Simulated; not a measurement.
How long does r²SCAN take for Pd3B?

The system is a crystal of composition Pd3B. A relaxation of cell and atoms at the r²SCAN level (16 atoms, 8×6×8 k mesh) took 10 min, on 4 threads of an Arm Neoverse V1.

Starting cell: 16 atoms, space group Pnma, edges of 5.517, 7.697 and 4.888 Å, angles of 90°, 12.97 Å³ per atom. Relaxations of cell and atoms, run with an electronic-structure code. Settings: an 8×6×8 k mesh; no spin polarisation. Each one ran with 4 threads of an Arm Neoverse V1.

Method      Basis        Relaxed volume (Å³/atom)  Gap (eV)  Wall time
LDA         PAW, 420 eV  12.11                     none      5.5 min
PBE-D3(BJ)  PAW, 420 eV  12.49                     none      5.3 min
r²SCAN      PAW, 500 eV  12.71                     none      10 min

No ratio to PBE-D3(BJ) is drawn for r²SCAN, since the runs differ in settings.

The r²SCAN run was launched with:
    dft run input.yaml --threads 4 --pin off --max-ram 10240MiB --backend cpu --events-out ev --progress --plain --runs-dir out

Each time is the wall time of a single run on a shared host, where other jobs can slow it. The times of the program are those of a development build of December 2026. The results hold for the settings shown, and need not be converged.
